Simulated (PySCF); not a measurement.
# C6H5Cl3Si: results and run times by method

C6H5Cl3Si (SMILES Cl[Si](Cl)(Cl)c1ccccc1) has 15 atoms, and is taken here as neutral and with spin multiplicity 1. An NMR calculation at the PBE0/pcSseg-1 level (223 basis functions) took 46 s in PySCF, on 1 thread of an AMD EPYC 7R43 (Zen 3). Every run below took under five minutes.

Neighbour distances: Si–Cl 2.05 Å, Si–C 1.85 Å, C–C 1.39 to 1.40 Å, C–H 1.09 Å. NMR calculations, run with PySCF 2.14.0 (with in-house routines). Settings: pcSseg-1 (223 functions); density fitting. Each one ran with 1 thread of an AMD EPYC 7R43 (Zen 3).
- PBE0 (continuum solvent, tetrahydrofuran): 46 s; mean C shielding 47.0 ppm, mean H shielding 23.36 ppm, HOMO–LUMO gap 6.46 eV
- WP04 (continuum solvent, chloroform): 51 s; mean C shielding 35.4 ppm, mean H shielding 24.02 ppm, HOMO–LUMO gap 5.51 eV
- ωB97X-D (continuum solvent, chloroform): 70 s; mean C shielding 46.0 ppm, mean H shielding 23.49 ppm, HOMO–LUMO gap 9.93 eV

No ratio to PBE0 is drawn for WP04 or ωB97X-D, since the runs differ in settings.

Each time is the wall time of a single run on a host shared with other jobs, which makes it rough. Results belong to these settings; their convergence is not shown here.
